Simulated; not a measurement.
# Timings for C3H11Si2: HF and r²SCAN

C3H11Si2 (SMILES CC[SiH+]C[SiH3]) has 16 atoms, and is taken here with a charge of +1 and with spin multiplicity 1. A run at the r²SCAN-D4/def2-SVP level (133 basis functions) took 2.4 s, on 2 threads of an Arm Neoverse V2. Every run below took under ten seconds.

Neighbour distances: Si–C 1.85 to 1.98 Å, C–C 1.54 Å, Si–H 1.45 to 1.46 Å, C–H 1.09 to 1.10 Å. Single points, computed with an electronic-structure code. Each run used 2 threads of an Arm Neoverse V2.
- r²SCAN-D4 (def2-SVP, 133 functions; no search from other starts): 2.4 s; energy −699.23419 hartree
- HF (STO-3G, 44 functions): 0.67 s; energy −689.67748 hartree

No cost ratio is given, since the runs differ in settings.

The r²SCAN-D4/def2-SVP run was launched with `dft run input.yaml --threads 2 --pin off --max-ram 4350MiB --events-out events.jsonl --progress --plain --runs-dir runs`.

Times are wall-clock times, each measured once on a host shared with other jobs, which makes it rough. The program was a development build of December 2026, and later builds may differ in speed. Unless noted, its times include a search for a lower state from other starts. The results hold for the settings shown, and need not be converged.
